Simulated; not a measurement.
# C4H4O at 3 levels of theory: results, times and hardware

C4H4O (SMILES C#CC=CO) has 9 atoms, and is taken here as neutral and with spin multiplicity 1. A run at the CCSD(T)/def2-SVP level (90 basis functions) needed 5.7 s, on 2 threads of an Arm Neoverse V1.

Neighbour distances: C–O 1.34 Å, C–C 1.22 to 1.42 Å, O–H 0.96 Å, C–H 1.07 to 1.10 Å. Single points, run with an electronic-structure code. Each run used 2 threads of an Arm Neoverse V1.

| Method | Basis | Energy (hartree) | Correlation energy (hartree) | Wall time | Notes |
| --- | --- | --- | --- | --- | --- |
| MP2 | def2-TZVPP (211 functions) | −229.51722 | −0.85606 | 4.2 s | 5 frozen orbitals |
| CCSD(T) | def2-SVP (90 functions) | −229.15158 | −0.75643 | 5.7 s | 5 frozen orbitals |

No cost ratio is given, since the runs differ in settings.

Another geometry was used too. Neighbour distances: C–O 1.36 Å, C–C 1.20 to 1.41 Å, O–H 0.96 Å, C–H 1.05 to 1.08 Å. Single point, computed with an electronic-structure code. Settings: def2-SVP (90 functions); no search from other starts. r²SCAN-D4 took 1.2 s on 2 threads of an Arm Neoverse V1. Result: energy −229.65074 hartree, HOMO–LUMO gap 4.41 eV.

The CCSD(T)/def2-SVP run was launched with `dft run input.yaml --threads 2 --pin off --max-ram 5220MiB --events-out events.jsonl --progress --plain --runs-dir runs`.

Times are wall-clock times, each measured once on a host shared with other jobs, which makes it rough. The times of the program are those of a development build of December 2026. Unless noted, its times include a search for a lower state from other starts. Results belong to these settings; their convergence is not shown here.
